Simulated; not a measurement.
# Si3H6F at 2 levels of theory: results, times and hardware

Si3H6F (SMILES F[SiH]([SiH2+])[SiH3]) has 10 atoms, and is taken here with a charge of +1 and with spin multiplicity 1. A run at the r²SCAN-D4/def2-SVP level (98 basis functions) took 2.3 s, on 2 threads of an AMD EPYC 7R43 (Zen 3). Every run below took under ten seconds.

Neighbour distances: Si–Si 2.38 Å, Si–F 1.62 Å, Si–H 1.46 to 1.47 Å. Single points, computed with an electronic-structure code. Each one ran with 2 threads of an AMD EPYC 7R43 (Zen 3).
- r²SCAN-D4 (def2-SVP, 98 functions; no search from other starts): 2.3 s; energy −971.14491 hartree, HOMO–LUMO gap 2.30 eV
- HF (STO-3G, 38 functions): 0.41 s; energy −958.15483 hartree

No cost ratio is given, since the runs differ in settings.

The r²SCAN-D4/def2-SVP run was launched with `dft run input.yaml --threads 2 --pin off --max-ram 4350MiB --events-out events.jsonl --progress --plain --runs-dir runs`.

Each time is the wall time of a single run on a shared host, where other jobs can slow it. The program was a development build of December 2026, and later builds may differ in speed. Unless noted, its times include a search for a lower state from other starts. The results hold for the settings shown, and need not be converged.
